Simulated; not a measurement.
# What PBE and CCSD(T) cost for CH2OSi

CH2OSi has 5 atoms, and is taken here as neutral and with spin multiplicity 1. A run at the CCSD(T)/def2-TZVPP level (132 basis functions) finished in 8.5 s, on 2 threads of an Arm Neoverse V2. Every run below took under ten seconds.

Neighbour distances include: Si–C 1.67 Å, C–O 1.33 Å, Si–H 1.77 Å, O–H 0.96 Å. Single points, computed with an electronic-structure code. Settings: def2-TZVPP (132 functions). Hardware for each run: 2 threads of an Arm Neoverse V2.

| Method | Energy (hartree) | Correlation energy (hartree) | HOMO–LUMO gap (eV) | Wall time | Notes |
| --- | --- | --- | --- | --- | --- |
| PBE-D4 | −403.70367 | – | – | 1.1 s |  |
| r²SCAN-D4 | −403.88317 | – | – | 2.2 s |  |
| B3LYP-D4 | −403.99756 | – | – | 1.4 s |  |
| PBE0-D4 | −403.72364 | – | 5.11 | 1.3 s |  |
| ωB97M-V | −403.91703 | – | – | 4.3 s |  |
| CCSD(T) | −403.30994 | −0.54819 | – | 8.5 s | 7 frozen orbitals |

On like hardware and at like settings, r²SCAN-D4 took about 2.0 times as long as PBE-D4, ωB97M-V about 4.1 times and CCSD(T) about 8.0 times.

The CCSD(T) run was launched with `dft run in.yaml --threads 2 --pin off --events-out ev --progress --plain --max-ram 4352MiB`.

Times are wall-clock times, each measured once on a host shared with other jobs, which makes it rough. The program was a development build of December 2026, and later builds may differ in speed. Unless noted, its times include a search for a lower state from other starts. Results belong to these settings; their convergence is not shown here.
